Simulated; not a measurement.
# The cost of calculations on SiPH5OF

SiPH5OF (SMILES O[PH+](F)[SiH3]) has 9 atoms, and is taken here with a charge of +1 and with spin multiplicity 1. A run at the r²SCAN-D4/def2-SVP level (89 basis functions) took 2.4 s, on 1 thread of an Intel Xeon Platinum 8259CL (Cascade Lake). Every run below took under ten seconds.

Neighbour distances include: Si–P 2.38 Å, P–F 1.60 Å, P–O 1.56 Å, P–H 1.39 Å. Single points, run with an electronic-structure code. Each one ran with 1 thread of an Intel Xeon Platinum 8259CL (Cascade Lake).

| Method | Basis | Energy (hartree) | HOMO–LUMO gap (eV) | Wall time | Notes |
| --- | --- | --- | --- | --- | --- |
| r²SCAN-D4 | def2-SVP (89 functions) | −808.18972 | 6.28 | 2.4 s | no search from other starts |
| HF | STO-3G (33 functions) | −797.09689 | – | 0.28 s |  |

No ratio is drawn from the two times, since the runs differ in settings.

The r²SCAN-D4/def2-SVP run was launched with `dft run input.yaml --threads 1 --pin off --max-ram 2610MiB --events-out events.jsonl --progress --plain --runs-dir runs`.

Times are wall-clock times, each measured once on a host shared with other jobs, which makes it rough. The times of the program are those of a development build of December 2026. Unless noted, its times include a search for a lower state from other starts. Results belong to these settings; their convergence is not shown here.
